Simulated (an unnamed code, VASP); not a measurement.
# Sc2Os: results and run times by method

The system is a crystal of composition Sc2Os. A relaxation of cell and atoms at the r²SCAN level (6 atoms, 4×4×6 k mesh) finished in 4.3 min in the unnamed code, on 1 thread of an Arm Neoverse V1.

Starting cell: 6 atoms, space group Pnnm, edges of 6.555, 7.386 and 3.562 Å, angles of 90°, 28.74 Å³ per atom. Relaxation of cell and atoms, run with the unnamed code. Settings: plane waves to 500 eV with PAW; a 4×4×6 k mesh; no spin polarisation. r²SCAN took 4.3 min on 1 thread of an Arm Neoverse V1. Result: relaxed volume 21.99 Å³/atom, no gap.

Another cell: 6 atoms, space group Pnnm, edges of 6.303, 6.259 and 3.132 Å, angles of 90°, 20.60 Å³ per atom. Single point with forces, stress and fields on a grid, computed with VASP 6.6.1. Settings: plane waves to 600 eV with PAW (Os, Sc_sv); a 6×6×12 k mesh; no spin polarisation; LDA. Result: no gap, pressure 0.6 GPa, largest force 0.025 eV/Å.

A busy host probably lengthened the run of LDA.

The r²SCAN run was launched with `dft run input.yaml --threads 1 --pin off --max-ram 2560MiB --backend cpu --events-out ev --progress --plain --runs-dir out`.

Times are wall-clock times, each measured once on a host shared with other jobs, which makes it rough. The times of the unnamed code are those of a development build of December 2026. The results hold for the settings shown, and need not be converged.
